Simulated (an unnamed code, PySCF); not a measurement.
What PBE and CCSDT(Q) cost for SiH4Br

SiH4Br has 6 atoms, and is taken here as neutral and with spin multiplicity 2. A run at the CCSDT(Q)/cc-pVDZ level (65 basis functions) needed 11 s in the unnamed code, on one NVIDIA H100 GPU and 2 threads of an AMD EPYC 7R13 (Zen 3).

Neighbour distances: Br–H 1.48 Å, Si–H 1.49 Å. No bond of normal length joins HBr and SiH3, which come within 1.83 Å. The geometry need not be a minimum. Single points, run with the unnamed code. Settings: cc-pVDZ (65 functions).

Method          Energy (hartree)  Correlation energy (hartree)  Dipole (D)  Wall time  Hardware                                            Notes
PBE             −2865.40687       –                             –           1.7 s      1 thread, AMD EPYC 7R13 (Zen 3)                     unrestricted
B97M-V          −2865.41085       –                             –           7.5 s      1 thread, AMD EPYC 7R13 (Zen 3)                     unrestricted
r²SCAN          −2865.91022       –                             2.17        4.5 s      1 thread, AMD EPYC 7R13 (Zen 3)                     unrestricted; also forces
HF              −2863.57980       –                             –           1.0 s      1 thread, AMD EPYC 7R13 (Zen 3)                     unrestricted
B3LYP           −2866.00817       –                             –           2.5 s      1 thread, AMD EPYC 7R13 (Zen 3)                     unrestricted
PBE0            −2865.52957       –                             2.17        3.0 s      1 thread, AMD EPYC 7R13 (Zen 3)                     unrestricted; also forces
ωB97M-V         −2865.76229       –                             2.05        10 s       1 thread, AMD EPYC 7R13 (Zen 3)                     unrestricted; also forces
B2PLYP          −2865.38118       –                             –           2.3 s      1 thread, AMD EPYC 7R13 (Zen 3)                     19 frozen orbitals; unrestricted
RPA@PBE         −2863.99294       −0.43768                      –           1.9 s      1 thread, AMD EPYC 7R13 (Zen 3)                     19 frozen orbitals; unrestricted
SC-NEVPT2(3,3)  −2863.80985       –                             –           3.4 s      1 thread, AMD EPYC 7R13 (Zen 3)                     frozen core; restricted open-shell
CCSD(T)         −2863.85511       −0.27532                      –           10 s       1 thread, AMD EPYC 7R13 (Zen 3)                     19 frozen orbitals; unrestricted; also forces
CCSDT(Q)        −2863.85639       −0.27659                      –           11 s       1 × NVIDIA H100 + 2 threads, AMD EPYC 7R13 (Zen 3)  19 frozen orbitals; unrestricted

No ratio to PBE is drawn for the higher levels, because of different hardware or settings or searches for a lower state. CCSDT(Q) lies 1.28 millihartree below CCSD(T).

Another geometry was used too. Neighbour distances: Br–H 1.44 Å, Si–H 1.50 to 1.62 Å. No bond of normal length joins SiH3 and HBr, which come within 2.48 Å. The geometry comes from a search for a transition state. Single points, run with PySCF 2.14.0. Settings: def2-TZVPP (146 functions); unrestricted; density fitting. Hardware for each run: 2 threads of an Intel Xeon Platinum 8488C (Sapphire Rapids).

Method     Energy (hartree)  Correlation energy (hartree)  Dipole (D)  Notes
PBE-D4     −2865.38511       –                             2.27
r²SCAN-D4  −2865.87857       –                             2.34
ωB97M-V    −2865.73217       –                             2.13
PBE-QIDH   −2865.05159       –                             –           19 frozen orbitals
MP2        −2863.84380       −0.30867                      –           19 frozen orbitals
CCSD(T)    −2863.90654       −0.37140                      –           19 frozen orbitals

MP2 gives 83 % of the correlation energy of CCSD(T).

The CCSDT(Q)/cc-pVDZ run was launched with:
    dft run in.yaml --threads 2 --pin off --events-out ev --progress --plain --max-ram 16896MiB --backend cuda --devices 0, --max-vram 18GiB

Each time is the wall time of a single run on a shared host, where other jobs can slow it. Other jobs may have used the GPU too. The unnamed code was a development build of December 2026, and later builds may differ in speed. Unless noted, its times include a search for a lower state from other starts. Results belong to these settings; their convergence is not shown here.
